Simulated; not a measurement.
# C5H7F3Si: results and run times by method

C5H7F3Si (SMILES FC(F)C1=CC[SiH](F)C1) has 16 atoms, and is taken here as neutral and with spin multiplicity 3, which need not be its ground state. A run at the PBE0/def2-SVPD level (249 basis functions) needed 17 s, on 4 threads of an Arm Neoverse V1. Every run below took under a minute.

Neighbour distances include: Si–F 1.63 Å, Si–C 1.88 to 1.89 Å, C–F 1.36 Å, C–C 1.34 to 1.51 Å. Single point, run with an electronic-structure code. Settings: def2-SVPD (249 functions); unrestricted. PBE0 took 17 s on 4 threads of an Arm Neoverse V1. Result: energy −782.60889 hartree.

Another geometry was used too. Neighbour distances include: Si–F 1.62 Å, Si–C 1.90 to 1.91 Å, C–F 1.36 Å, C–C 1.33 to 1.50 Å. Single point, run with an electronic-structure code. Settings: def2-SVP (165 functions); unrestricted; no search from other starts. r²SCAN-D4 took 6.0 s on 4 threads of an Arm Neoverse V1. Result: energy −782.93651 hartree.

The PBE0/def2-SVPD run was launched with `dft run input.yaml --threads 4 --pin off --max-ram 7830MiB --events-out events.jsonl --progress --plain --runs-dir runs`.

Times are wall-clock times, each measured once on a shared host, where other jobs can slow it. The times of the program are those of a development build of December 2026. Unless noted, its times include a search for a lower state from other starts. Results belong to these settings; their convergence is not shown here.
